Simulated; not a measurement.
# The cost of calculations on CH2F2GaSi

CH2F2GaSi has 7 atoms, and is taken here with a charge of +1 and with spin multiplicity 1. A run at the r²SCAN-D4/def2-SVP level (102 basis functions) needed 1.9 s, on 2 threads of an Intel Xeon Platinum 8375C (Ice Lake). Every run below took under ten seconds.

Neighbour distances include: Ga–Si 2.90 Å, Si–F 1.74 Å, Si–C 1.93 Å, C–F 1.37 Å. Single points, computed with an electronic-structure code. Hardware for each run: 2 threads of an Intel Xeon Platinum 8375C (Ice Lake).
- r²SCAN-D4 (def2-SVP, 102 functions; no search from other starts): 1.9 s; energy −2452.41056 hartree, HOMO–LUMO gap 2.46 eV
- HF (STO-3G, 44 functions): 1.4 s; energy −2420.88405 hartree

No cost ratio is given, since the runs differ in settings.

The r²SCAN-D4/def2-SVP run was launched with `dft run input.yaml --threads 2 --pin off --max-ram 4350MiB --events-out events.jsonl --progress --plain --runs-dir runs`.

Times are wall-clock times, each measured once on a host shared with other jobs, which makes it rough. The program was a development build of December 2026, and later builds may differ in speed. Unless noted, its times include a search for a lower state from other starts. Results belong to these settings; their convergence is not shown here.
